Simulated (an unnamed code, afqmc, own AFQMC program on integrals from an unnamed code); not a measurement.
# The cost of calculations on WB

WB has 2 atoms, and is taken here with a charge of +1 and with spin multiplicity 3, which need not be its ground state. A run at the MP2/def2-QZVPP level (138 basis functions) took 54 s in the unnamed code, on 1 thread of an Arm Neoverse V1.

Neighbour distances: W–B 1.76 Å. Single points, run with the unnamed code. Settings: core potential.

| Method | Basis | Energy (hartree) | Correlation energy (hartree) | Wall time | Hardware | Notes |
| --- | --- | --- | --- | --- | --- | --- |
| LDA | def2-SVP (46 functions) | −90.94072 | – | 2.5 s | 1 thread, AMD EPYC 7R13 (Zen 3) | unrestricted |
| PBE | def2-SVP (46 functions) | −91.35686 | – | 8.0 s | 1 thread, AMD EPYC 7R13 (Zen 3) | unrestricted |
| r²SCAN | def2-SVP (46 functions) | −91.37248 | – | 48 s | 1 thread, AMD EPYC 7R13 (Zen 3) | unrestricted |
| HF | def2-SVP (46 functions) | −90.56604 | – | 7.0 s | 1 thread, AMD EPYC 7R13 (Zen 3) | unrestricted |
| B3LYP | def2-SVP (46 functions) | −91.38360 | – | 2.3 s | 1 thread, AMD EPYC 7R13 (Zen 3) | unrestricted |
| PBE0 | def2-SVP (46 functions) | −91.30968 | – | 2.4 s | 1 thread, AMD EPYC 7R13 (Zen 3) | unrestricted |
| ωB97M-V | def2-SVP (46 functions) | −91.25156 | – | 14 s | 1 thread, AMD EPYC 7R13 (Zen 3) | unrestricted |
| B2PLYP | def2-SVP (46 functions) | −91.13308 | – | 6.0 s | 1 thread, AMD EPYC 7R13 (Zen 3) | 5 frozen orbitals; unrestricted |
| MP2 | def2-QZVPP (138 functions) | −90.79983 | −0.18618 | 54 s | 1 thread, Arm Neoverse V1 | 5 frozen orbitals; unrestricted |
| RPA@PBE | def2-SVP (46 functions) | −90.85248 | −0.32718 | 8.5 s | 1 thread, AMD EPYC 7R13 (Zen 3) | 5 frozen orbitals; unrestricted |
| CCSD(T) | def2-SVP (46 functions) | −90.75967 | −0.21714 | 12 s | 1 thread, AMD EPYC 7R13 (Zen 3) | 5 frozen orbitals; restricted open-shell |
| CCSDT(Q) | def2-SVP (46 functions) | −90.76203 | −0.21949 | 47 s | 1 thread, AMD EPYC 7R13 (Zen 3) | 5 frozen orbitals; restricted open-shell |
| CCSDTQ | def2-SVP (46 functions) | −90.76196 | −0.21942 | 62 s | 1 × NVIDIA H100 + 2 threads, AMD EPYC 7R13 (Zen 3) | 5 frozen orbitals; restricted open-shell |

No ratio to PBE/def2-SVP is drawn for the higher levels, because of different hardware or settings or searches for a lower state. ⟨S²⟩ of the unrestricted determinant reaches 3.14, against 2.00 for a pure spin state. CCSDTQ/def2-SVP lies 2.29 millihartree below CCSD(T)/def2-SVP. The T1 diagnostic reaches 0.046, so coupled cluster is less dependable here than usual.

The geometry is the same as above. Single point, run with afqmc (an in-house AFQMC program). Settings: def2-SVP (46 functions); restricted open-shell; 8 correlated electrons; integrals made beforehand. AFQMC/HF (phaseless, with the HF trial state; statistical error 2.57 millihartree) result: energy −90.74678 hartree.

The MP2/def2-QZVPP run was launched with `dft run in.yaml --threads 1 --pin off --events-out ev --progress --plain --max-ram 1843MiB`.

Times are wall-clock times, each measured once on a host shared with other jobs, which makes it rough. Other jobs may have used the GPU too. The times of the unnamed code are those of a development build of December 2026. Unless noted, its times include a search for a lower state from other starts. Results belong to these settings; their convergence is not shown here.
